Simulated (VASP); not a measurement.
What PBE and r²SCANh cost for CuGa16P16

The system is a supercell of composition CuGa16P16 with a charge of +1 per cell. A run at the r²SCANh level (33 atoms, 1×1×1 k mesh) finished in 26 min in VASP, with 1 MPI rank on an AMD EPYC (Zen 5).

Cell: 33 atoms, edges of 9.442 Å, angles of 109.5°, 19.64 Å³ per atom. Single points with forces and stress, run with VASP 6.6.1. Settings: a 1×1×1 k mesh; no spin polarisation. Hardware for each run: 1 MPI rank on an AMD EPYC (Zen 5).

Method   Basis                      Largest force (eV/Å)  Wall time  Notes
PBE      PAW (Cu, Ga_d, P), 520 eV  0.009                 3.2 min
r²SCANh  PAW (Cu, Ga_d, P), 580 eV  0.056                 26 min     PRECFOCK = Fast

No cost ratio is given, since the runs differ in settings. The time of r²SCANh includes a first step with PBE, which took 4.5 min.

Each step of the r²SCANh run was launched with:
    mpirun -np 1 vasp_gam > vasp.out

Times are wall-clock times, each measured once on a shared host, where other jobs can slow it. The 1×1×1 mesh is coarse, and a denser one would cost more. Results belong to these settings; their convergence is not shown here.
